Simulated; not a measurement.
# How long does r²SCAN take for Ba4TiN4?

The system is a periodic cell of composition Ba4TiN4. A run at the r²SCAN level (18 atoms, 5×5×3 k mesh) needed 6.2 min, on 2 threads of an Intel Xeon at 2.5 GHz (Skylake/Cascade Lake). Every run below took under ten minutes.

Cell: 18 atoms, space group P-1, edges of 6.816, 6.911 and 9.689 Å, angles of 72.4°, 80.4° and 66.1°, 22.07 Å³ per atom. Single points with forces, stress, populations and field gradients, run with an electronic-structure code. Settings: a 5×5×3 k mesh; no spin polarisation. Each one ran with 2 threads of an Intel Xeon at 2.5 GHz (Skylake/Cascade Lake).
- PBE (plane waves to 420 eV with PAW; also fields on a grid): 4.5 min; gap 0.92 eV, pressure −1.4 GPa, largest force 0.120 eV/Å
- r²SCAN (plane waves to 500 eV with PAW): 6.2 min; gap 1.15 eV, pressure −2.4 GPa, largest force 0.140 eV/Å

No cost ratio is given, since the runs differ in settings.

The r²SCAN run was launched with `dft run input.yaml --threads 2 --pin off --max-ram 5120MiB --backend cpu --events-out ev --progress --plain --runs-dir out`.

Each time is the wall time of a single run on a shared host, where other jobs can slow it. The times of the program are those of a development build of December 2026. Gaps are read on the k mesh, which can miss the band edges. Results belong to these settings; their convergence is not shown here.
